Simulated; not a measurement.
# The cost of calculations on CH8ClSi3

CH8ClSi3 (SMILES C1[SiH2][SiH2][Cl+][SiH2]1) has 13 atoms, and is taken here with a charge of +1 and with spin multiplicity 3, which need not be its ground state. A run at the PBE0/def2-SVPD level (183 basis functions) needed 9.6 s, on 2 threads of an Intel Xeon 6975P-C (Granite Rapids). Every run below took under ten seconds.

Neighbour distances include: Si–Cl 2.26 to 2.27 Å, Si–Si 2.37 Å, Si–C 1.86 to 1.91 Å, Si–H 1.47 to 1.48 Å. Single point, computed with an electronic-structure code. Settings: def2-SVPD (183 functions); unrestricted. PBE0 took 9.6 s on 2 threads of an Intel Xeon 6975P-C (Granite Rapids). Result: energy −1370.19269 hartree.

Another geometry was used too. Neighbour distances include: Si–Cl 2.20 to 2.26 Å, Si–Si 2.36 Å, Si–C 1.89 to 1.94 Å, Si–H 1.45 to 1.47 Å. Single point, computed with an electronic-structure code. Settings: def2-SVP (126 functions); unrestricted; no search from other starts. r²SCAN-D4 took 3.6 s on 2 threads of an Intel Xeon 6975P-C (Granite Rapids). Result: energy −1370.60535 hartree.

The PBE0/def2-SVPD run was launched with `dft run input.yaml --threads 2 --pin off --max-ram 4350MiB --events-out events.jsonl --progress --plain --runs-dir runs`.

Each time is the wall time of a single run on a shared host, where other jobs can slow it. The program was a development build of December 2026, and later builds may differ in speed. Unless noted, its times include a search for a lower state from other starts. Results belong to these settings; their convergence is not shown here.
